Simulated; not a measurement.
The cost of calculations on CF6OSi

CF6OSi (SMILES FC(F)(F)O[Si](F)(F)F) has 9 atoms, and is taken here as neutral and with spin multiplicity 3, which need not be its ground state. A run at the PBE0/def2-SVPD level (205 basis functions) took 43 s, on 2 threads of an Arm Neoverse V1. Every run below took under a minute.

Neighbour distances: Si–F 1.58 to 1.59 Å, Si–O 1.64 Å, C–F 1.32 to 1.33 Å, C–O 1.35 Å. Single point, computed with an electronic-structure code. Settings: def2-SVPD (205 functions); unrestricted. PBE0 took 43 s on 2 threads of an Arm Neoverse V1. Result: energy −1000.37294 hartree.

Another geometry was used too. Neighbour distances: Si–F 1.57 Å, Si–O 1.61 Å, C–F 1.32 to 1.34 Å, C–O 1.32 Å. Single point, computed with an electronic-structure code. Settings: def2-SVP (130 functions); unrestricted; no search from other starts. r²SCAN-D4 took 8.1 s on 2 threads of an Arm Neoverse V1. Result: energy −1000.78359 hartree.

The PBE0/def2-SVPD run was launched with:
    dft run input.yaml --threads 2 --pin off --max-ram 6090MiB --events-out events.jsonl --progress --plain --runs-dir runs

Times are wall-clock times, each measured once on a host shared with other jobs, which makes it rough. The times of the program are those of a development build of December 2026. Unless noted, its times include a search for a lower state from other starts. Results belong to these settings; their convergence is not shown here.
